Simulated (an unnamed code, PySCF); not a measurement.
# C6H10N2 at 6 levels of theory: results, times and hardware

C6H10N2 (SMILES CC(C)n1ccnc1) has 18 atoms, and is taken here as neutral and with spin multiplicity 1. A run at the CCSD(T)/def2-SVP level (162 basis functions) needed 68 s in the unnamed code, on 4 threads of an Arm Neoverse V1.

Neighbour distances: C–N 1.30 to 1.45 Å, C–C 1.36 to 1.53 Å, C–H 1.07 to 1.10 Å. NMR calculations, run with PySCF 2.14.0 (with in-house routines). Settings: density fitting.

| Method | Basis | Mean C shielding (ppm) | Mean H shielding (ppm) | HOMO–LUMO gap (eV) | Notes |
| --- | --- | --- | --- | --- | --- |
| B97-D | 6-31G (92 functions) | 121.1 | 29.62 | 5.52 | also field gradients |
| PBE0 | pcSseg-1 (186 functions) | 103.9 | 28.27 | 7.39 | also field gradients |
| WP04 | pcSseg-1 (186 functions) | 90.9 | 28.67 | 6.28 |  |

No ratio to B97-D/6-31G is drawn for PBE0/pcSseg-1 or WP04/pcSseg-1, since the runs differ in hardware and settings.

Another geometry was used too. Neighbour distances: C–N 1.32 to 1.47 Å, C–C 1.39 to 1.53 Å, C–H 1.09 to 1.11 Å. Single points, run with the unnamed code. Each run used 4 threads of an Arm Neoverse V1.

| Method | Basis | Energy (hartree) | Correlation energy (hartree) | Wall time | Notes |
| --- | --- | --- | --- | --- | --- |
| MP2 | def2-TZVPP (388 functions) | −343.44985 | −1.40946 | 15 s | 8 frozen orbitals |
| CCSD(T) | def2-SVP (162 functions) | −342.92905 | −1.26348 | 68 s | 8 frozen orbitals |

No ratio is drawn from the two times, since the runs differ in settings.

Another geometry was used too. Neighbour distances: C–N 1.30 to 1.44 Å, C–C 1.36 to 1.53 Å, C–H 1.07 to 1.10 Å. Single point, computed with the unnamed code. Settings: def2-SVP (162 functions); no search from other starts. r²SCAN-D4 took 2.7 s on 4 threads of an Arm Neoverse V1. Result: energy −343.70713 hartree.

The CCSD(T)/def2-SVP run was launched with `dft run input.yaml --threads 4 --pin off --max-ram 7830MiB --events-out events.jsonl --progress --plain --runs-dir runs`.

Times are wall-clock times, each measured once on a shared host, where other jobs can slow it. The unnamed code was a development build of December 2026, and later builds may differ in speed. Unless noted, its times include a search for a lower state from other starts. Results belong to these settings; their convergence is not shown here.
